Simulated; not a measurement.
# What PBE and CCSD(T) cost for BeP

BeP has 2 atoms, and is taken here with a charge of +1 and with spin multiplicity 3, which need not be its ground state. A run at the CCSD(T)/def2-QZVPP level (106 basis functions) took 8.0 s, on 4 threads of an Arm Neoverse V1. Every run below took under a minute.

Neighbour distances: Be–P 2.00 Å. Single points, run with an electronic-structure code.

| Method | Basis | Energy (hartree) | Correlation energy (hartree) | Wall time | Hardware | Notes |
| --- | --- | --- | --- | --- | --- | --- |
| PBE | cc-pVDZ (32 functions) | −355.49780 | – | 0.69 s | 1 thread, Intel Xeon 6975P-C (Granite Rapids) | unrestricted |
| r²SCAN | cc-pVDZ (32 functions) | −355.65149 | – | 0.81 s | 1 thread, Intel Xeon 6975P-C (Granite Rapids) | unrestricted |
| HF | cc-pVDZ (32 functions) | −355.03058 | – | 0.21 s | 1 thread, Intel Xeon 6975P-C (Granite Rapids) | unrestricted |
| B3LYP | cc-pVDZ (32 functions) | −355.71110 | – | 0.49 s | 1 thread, Intel Xeon 6975P-C (Granite Rapids) | unrestricted |
| PBE0 | cc-pVDZ (32 functions) | −355.53287 | – | 0.54 s | 1 thread, Intel Xeon 6975P-C (Granite Rapids) | unrestricted |
| ωB97M-V | cc-pVDZ (32 functions) | −355.66473 | – | 1.6 s | 1 thread, Intel Xeon 6975P-C (Granite Rapids) | unrestricted |
| B2PLYP | cc-pVDZ (32 functions) | −355.54324 | – | 0.66 s | 1 thread, Intel Xeon 6975P-C (Granite Rapids) | 6 frozen orbitals; unrestricted |
| MP2 | STO-3G (14 functions) | −351.10363 | −0.01925 | 0.15 s | 1 thread, Intel Xeon 6975P-C (Granite Rapids) | 6 frozen orbitals; unrestricted; also forces |
| RPA@PBE | cc-pVDZ (32 functions) | −355.21687 | −0.19847 | 1.1 s | 1 thread, Intel Xeon 6975P-C (Granite Rapids) | 6 frozen orbitals; unrestricted |
| SC-NEVPT2(2,8) | cc-pVDZ (32 functions) | −355.12752 | – | 0.63 s | 1 thread, Intel Xeon 6975P-C (Granite Rapids) | frozen core; restricted open-shell; also forces |
| CCSD(T) | cc-pVDZ (32 functions) | −355.15027 | −0.11968 | 1.1 s | 1 thread, Intel Xeon 6975P-C (Granite Rapids) | 6 frozen orbitals; unrestricted |
| CCSD(T) | def2-QZVPP (106 functions) | −355.19838 | −0.15240 | 8.0 s | 4 threads, Arm Neoverse V1 | 6 frozen orbitals; unrestricted |
| CCSDT | cc-pVDZ (32 functions) | −355.15148 | −0.12543 | 4.6 s | 1 thread, Intel Xeon 6975P-C (Granite Rapids) | 6 frozen orbitals; restricted open-shell; also forces |
| CCSDT(Q) | cc-pVDZ (32 functions) | −355.15186 | −0.12128 | 2.9 s | 1 thread, Intel Xeon 6975P-C (Granite Rapids) | 6 frozen orbitals; unrestricted |
| full CI | cc-pVDZ (32 functions) | −355.15183 | – | 12 s | 1 thread, Intel Xeon 6975P-C (Granite Rapids) | 6 frozen orbitals; restricted open-shell |

No ratio to PBE/cc-pVDZ is drawn for the higher levels, because of different hardware or settings or searches for a lower state. ⟨S²⟩ of the unrestricted determinant reaches 2.64, against 2.00 for a pure spin state. CCSDT(Q)/cc-pVDZ lies 1.59 millihartree below CCSD(T)/cc-pVDZ.

The CCSD(T)/def2-QZVPP run was launched with `dft run in.yaml --threads 4 --pin off --events-out ev --progress --plain --max-ram 9574MiB`.

Times are wall-clock times, each measured once on a host shared with other jobs, which makes it rough. The times of the program are those of a development build of December 2026. Unless noted, its times include a search for a lower state from other starts. The results hold for the settings shown, and need not be converged.
